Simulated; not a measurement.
# Ga3H at 11 levels of theory: results, times and hardware

Ga3H has 4 atoms, and is taken here as neutral and with spin multiplicity 3, which need not be its ground state. A run at the CCSDT(Q)/cc-pVDZ level (86 basis functions) finished in 3.2 min, on 1 thread of an Intel Xeon Platinum 8175M (Skylake).

Neighbour distances: Ga–Ga 2.56 Å. No bond of normal length joins Ga3 and H, which come within 1.92 Å. Single points, run with an electronic-structure code. Settings: cc-pVDZ (86 functions). Each one ran with 1 thread of an Intel Xeon Platinum 8175M (Skylake).

| Method | Energy (hartree) | Correlation energy (hartree) | Wall time | Notes |
| --- | --- | --- | --- | --- |
| PBE | −5774.17693 | – | 12 s | unrestricted |
| r²SCAN | −5775.00029 | – | 26 s | unrestricted |
| HF | −5770.19755 | – | 21 s | unrestricted |
| B3LYP | −5775.19718 | – | 19 s | unrestricted |
| PBE0 | −5774.28502 | – | 12 s | unrestricted |
| ωB97M-V | −5774.72742 | – | 47 s | unrestricted |
| B2PLYP | −5773.78649 | – | 16 s | 42 frozen orbitals; unrestricted |
| RPA@PBE | −5770.45903 | −0.31836 | 17 s | 42 frozen orbitals; unrestricted |
| SC-NEVPT2(10,10) | −5770.35765 | – | 2.3 min | frozen core; restricted open-shell |
| CCSD(T) | −5770.39666 | −0.19910 | 1.7 min | 42 frozen orbitals; unrestricted |
| CCSDT(Q) | −5770.39940 | −0.20184 | 3.2 min | 42 frozen orbitals; unrestricted |

No ratio to PBE is drawn for the higher levels, because of different settings or searches for a lower state. CCSDT(Q) lies 2.74 millihartree below CCSD(T).

The CCSDT(Q) run was launched with `dft run in.yaml --threads 1 --pin off --events-out ev --progress --plain --max-ram 2393MiB`.

Each time is the wall time of a single run on a host shared with other jobs, which makes it rough. The times of the program are those of a development build of December 2026. Unless noted, its times include a search for a lower state from other starts. Results belong to these settings; their convergence is not shown here.
